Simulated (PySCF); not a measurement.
# The cost of calculations on CeNH6

CeNH6 has 8 atoms, and is taken here with a charge of −1 and with spin multiplicity 1. A run at the r²SCAN level (75 basis functions) took 4.9 s in PySCF, on 2 threads of an Intel Xeon 6975P-C (Granite Rapids), building on an earlier run. Every run below took under ten seconds.

Neighbour distances: Ce–N 2.80 Å, Ce–H 2.42 to 2.69 Å, N–H 1.02 to 1.05 Å. Single points with forces, computed with PySCF 2.14.0. Settings: Ce lcecp-0-SVP with ECP48, H def2-SVP, N def2-SVP (75 functions); density fitting; 2 f electrons in the core, outside the multiplicity; started from an earlier run. Hardware for each run: 2 threads of an Intel Xeon 6975P-C (Granite Rapids).
- BP86: 3.4 s; energy −85.00412 hartree, HOMO–LUMO gap 2.82 eV
- r²SCAN: 4.9 s; energy −84.90921 hartree, HOMO–LUMO gap 3.36 eV

No cost ratio is given, because of a start from an earlier run.

The r²SCAN run was launched with `OMP_NUM_THREADS=2 python run.py`.

Each time is the wall time of a single run on a shared host, where other jobs can slow it. Results belong to these settings; their convergence is not shown here.
